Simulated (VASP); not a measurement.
# How long does r²SCAN take for TbO?

The system is a crystal of composition TbO. A run at the r²SCAN+U level (2 atoms, 7×7×6 k mesh) needed 8.8 min in VASP, with 1 MPI rank on an AMD EPYC (Zen 5). Every run below took under ten minutes.

Cell: 2 atoms, space group P-6m2, edges of 3.093, 3.093 and 3.019 Å, angles of 90°, 90° and 120°, 12.51 Å³ per atom. Single points with forces and stress, run with VASP 6.6.1.
- LDA+U (plane waves to 600 eV with PAW (O, Tb); 7×7×6 mesh; U = 7 eV on Tb; no spin polarisation): 33 s with 1 MPI rank on an Intel Xeon Platinum 8481C (Sapphire Rapids); no gap, pressure 18.5 GPa
- PBE (plane waves to 600 eV with PAW (O, Tb); 10×10×9 mesh; spin-polarised; also populations): 5.8 min with 1 MPI rank on an Intel Xeon; no gap, pressure 29.1 GPa, net moment 5.59 μB
- r²SCAN+U (plane waves to 800 eV with PAW (O, Tb); 7×7×6 mesh; U = 1 eV on Tb; spin-polarised; also populations): 8.8 min with 1 MPI rank on an AMD EPYC (Zen 5); no gap, pressure 29.7 GPa, net moment 6.49 μB

No ratio to PBE is drawn for r²SCAN+U, since the runs differ in hardware and settings. The time of r²SCAN+U includes a first step with PBE, which took 4.1 min.

Each step of the r²SCAN+U run was launched with `mpirun -np 1 vasp_std > vasp.out`.

Times are wall-clock times, each measured once on a host shared with other jobs, which makes it rough. Some runs may not have reached the lowest state. The results hold for the settings shown, and need not be converged.
